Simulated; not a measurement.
What PBEsol and r²SCAN cost for In32O48

The system is a supercell of composition In32O48. A run at the r²SCAN level (80 atoms, 1×1×1 shifted k mesh) took 4.2 s, on one NVIDIA GB200 GPU and 8 threads of an Arm Neoverse V2. Every run below took under a minute.

Cell: 80 atoms, edges of 10.161 Å, angles of 90°, 13.12 Å³ per atom. Single point with forces, populations and analysis of states, run with an electronic-structure code. Settings: plane waves to 500 eV with PAW; a 1×1×1 shifted k mesh; no spin polarisation; symmetry off. r²SCAN took 4.2 s on one NVIDIA GB200 GPU and 8 threads of an Arm Neoverse V2. Result: gap 1.31 eV, largest force 0.282 eV/Å.

Starting cell: 80 atoms, edges of 10.161 Å, angles of 90°, 13.12 Å³ per atom. Its atoms' positions may differ from those above. Relaxation of the atoms, computed with an electronic-structure code. Further output: populations. Settings: plane waves to 420 eV with PAW; a 1×1×1 shifted k mesh; no spin polarisation; symmetry off. PBEsol took 18 s on one NVIDIA GB200 GPU and 8 threads of an Arm Neoverse V2. Result: gap 1.05 eV.

The r²SCAN run was launched with:
    dft run in.yaml --threads 8 --pin off --max-ram 118750MiB --runs-dir r --events-out ev --progress --plain --backend cuda --devices 0, --max-vram 170GiB

Times are wall-clock times, each measured once on a host shared with other jobs, which makes it rough. Other jobs may have used the GPU too. The times of the program are those of a development build of December 2026. Gaps lie between the cell's highest filled and lowest empty level on the k mesh. The results hold for the settings shown, and need not be converged.
